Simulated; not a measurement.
The cost of calculations on GeSi2H2S

GeSi2H2S (SMILES [Si]=[SiH][S]#[GeH]) has 6 atoms, and is taken here as neutral and with spin multiplicity 1. A run at the r²SCAN-D4/def2-SVP level (96 basis functions) needed 6.0 s, on 1 thread of an Intel Xeon at 2.5 GHz (Skylake/Cascade Lake). Every run below took under ten seconds.

Neighbour distances include: Ge–S 2.20 Å, Si–S 2.22 Å, Si–Si 2.20 Å, Ge–H 1.68 Å. Single points, run with an electronic-structure code. Each one ran with 1 thread of an Intel Xeon at 2.5 GHz (Skylake/Cascade Lake).

Method     Basis                    Energy (hartree)  Wall time  Notes
r²SCAN-D4  def2-SVP (96 functions)  −3054.65094       6.0 s      no search from other starts
HF         STO-3G (47 functions)    −3017.11508       4.2 s

No cost ratio is given, since the runs differ in settings. A busy host probably lengthened the run of HF/STO-3G.

The r²SCAN-D4/def2-SVP run was launched with:
    dft run input.yaml --threads 1 --pin off --max-ram 2610MiB --events-out events.jsonl --progress --plain --runs-dir runs

Each time is the wall time of a single run on a host shared with other jobs, which makes it rough. The program was a development build of December 2026, and later builds may differ in speed. Unless noted, its times include a search for a lower state from other starts. The results hold for the settings shown, and need not be converged.
